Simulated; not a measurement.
# What PBE and CCSD(T) cost for BSiNH8

BSiNH8 has 11 atoms, and is taken here with a charge of +1 and with spin multiplicity 2. A run at the CCSD(T)/def2-TZVPP level (216 basis functions) needed 1.9 min, on 4 threads of an Arm Neoverse V2. Every run below took under five minutes.

Neighbour distances include: Si–N 1.80 Å, B–N 1.65 Å, Si–H 1.47 to 1.49 Å, N–H 1.02 Å. Single points, computed with an electronic-structure code. Settings: unrestricted. Each run used 4 threads of an Arm Neoverse V2.

| Method | Basis | Energy (hartree) | Correlation energy (hartree) | Wall time | Notes |
| --- | --- | --- | --- | --- | --- |
| PBE-D4 | def2-TZVPP (216 functions) | −373.31335 | – | 6.5 s |  |
| r²SCAN-D4 | def2-TZVPP (216 functions) | −373.50497 | – | 12 s |  |
| B3LYP-D4 | def2-TZVPP (216 functions) | −373.62478 | – | 9.0 s |  |
| PBE0-D4 | def2-TZVPP (216 functions) | −373.35226 | – | 7.0 s |  |
| ωB97M-V | def2-TZVPP (216 functions) | −373.48925 | – | 23 s |  |
| B2PLYP | def2-TZVPP (216 functions) | −373.37381 | – | 15 s | 7 frozen orbitals |
| MP2 | def2-QZVPP (424 functions) | −372.91819 | −0.48678 | 54 s | 7 frozen orbitals |
| CCSD(T) | def2-TZVPP (216 functions) | −372.94164 | −0.52398 | 1.9 min | 7 frozen orbitals |

No ratio to PBE-D4/def2-TZVPP is drawn for the higher levels, because of different settings or searches for a lower state.

Another geometry was used too. Neighbour distances include: Si–N 1.80 Å, B–N 1.75 Å, Si–H 1.48 to 1.54 Å, N–H 0.98 to 1.06 Å. The geometry need not be a minimum. Single point, run with an electronic-structure code. Settings: pcseg-2 (206 functions); unrestricted. RPA@PBE0 (7 frozen orbitals) took 8.0 s on 4 threads of an Arm Neoverse V2. Result: energy −373.14178 hartree, correlation energy −0.77972 hartree.

The CCSD(T)/def2-TZVPP run was launched with `dft run in.yaml --threads 4 --pin off --events-out ev --progress --plain --max-ram 10444MiB`.

Times are wall-clock times, each measured once on a host shared with other jobs, which makes it rough. The times of the program are those of a development build of December 2026. Unless noted, its times include a search for a lower state from other starts. The results hold for the settings shown, and need not be converged.
